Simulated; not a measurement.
# Timings for Ga32AlO48: PBE, HSE06 and more

The system is a supercell of composition Ga32AlO48. A run at the HSE06 level (81 atoms, 1×1×1 k mesh) took 6.6 min, on 8 threads of an Arm Neoverse V1, building on an earlier run.

Cell: 81 atoms, edges of 10.798 Å, angles of 55.9°, 9.94 Å³ per atom. Single points with forces, computed with an electronic-structure code. Settings: a 1×1×1 k mesh; spin-polarised; total moment held. Each run used 8 threads of an Arm Neoverse V1.
- PBE (plane waves to 420 eV with PAW (an earlier set); started from an earlier run): 8.0 s; gap 0.62 eV, largest force 0.033 eV/Å, net moment 1.00 μB
- r²SCAN (plane waves to 500 eV with PAW (an earlier set)): 40 s; gap 1.14 eV, largest force 0.381 eV/Å, net moment 1.00 μB
- HSE06 (plane waves to 420 eV with PAW (an earlier set); started from an earlier run; also populations, field gradients and analysis of states): 6.6 min; gap 1.62 eV, largest force 0.423 eV/Å, net moment 1.00 μB

No ratio to PBE is drawn for r²SCAN or HSE06, since the runs differ in settings. The gap is 1.00 eV wider with HSE06 than with PBE. At one k point in this cell, the results of HSE06 may be off.

The HSE06 run was launched with `dft run input.yaml --threads 8 --pin off --max-ram 19783MiB --backend cpu --events-out ev --progress --plain --runs-dir out`.

Each time is the wall time of a single run on a host shared with other jobs, which makes it rough. The program was a development build of December 2026, and later builds may differ in speed. With spin, its times can include a search for a lower state. Gaps lie between the cell's highest filled and lowest empty level on the k mesh. The 1×1×1 mesh is coarse, and a denser one would cost more. Results belong to these settings; their convergence is not shown here.
